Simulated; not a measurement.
# MgPtH3 at 7 levels of theory: results, times and hardware

MgPtH3 has 5 atoms, and is taken here with a charge of −1 and with spin multiplicity 1. A run at the PBE0-D4/def2-SVPD level (80 basis functions) finished in 1.4 s, on 4 threads of an Intel Xeon at 2.5 GHz (Skylake/Cascade Lake). Every run below took under ten seconds.

Neighbour distances: Mg–Pt 2.55 Å, Pt–H 1.63 to 1.67 Å. Single points, computed with an electronic-structure code. Settings: core potential. Each run used 4 threads of an Intel Xeon at 2.5 GHz (Skylake/Cascade Lake).

| Method | Basis | Energy (hartree) | Wall time | Notes |
| --- | --- | --- | --- | --- |
| LDA | def2-TZVPPD | −320.16313 | 1.5 s |  |
| PBE-D4 | def2-TZVPPD | −321.21759 | 1.8 s |  |
| r²SCAN-D4 | def2-TZVPPD | −321.31379 | 3.6 s |  |
| B3LYP-D4 | def2-TZVPPD | −321.36881 | 2.5 s |  |
| PBE0-D4 | def2-SVPD (80 functions) | −321.08545 | 1.4 s |  |
| ωB97M-V | def2-TZVPPD | −321.15578 | 8.0 s |  |
| B2PLYP | def2-TZVPPD | −321.07665 | 4.7 s | 1 frozen orbital |

On like hardware and at like settings, r²SCAN-D4/def2-TZVPPD took about 2.0 times as long as PBE-D4/def2-TZVPPD, ωB97M-V/def2-TZVPPD about 4.5 times and B2PLYP/def2-TZVPPD about 2.6 times. No ratio to PBE-D4/def2-TZVPPD is drawn for PBE0-D4/def2-SVPD, since the runs differ in settings.

The PBE0-D4/def2-SVPD run was launched with `dft run input.yaml --threads 4 --pin off --max-ram 10240MiB --backend cpu --events-out ev --progress --plain --runs-dir out`.

Times are wall-clock times, each measured once on a host shared with other jobs, which makes it rough. The times of the program are those of a development build of December 2026. Unless noted, its times include a search for a lower state from other starts. Results belong to these settings; their convergence is not shown here.
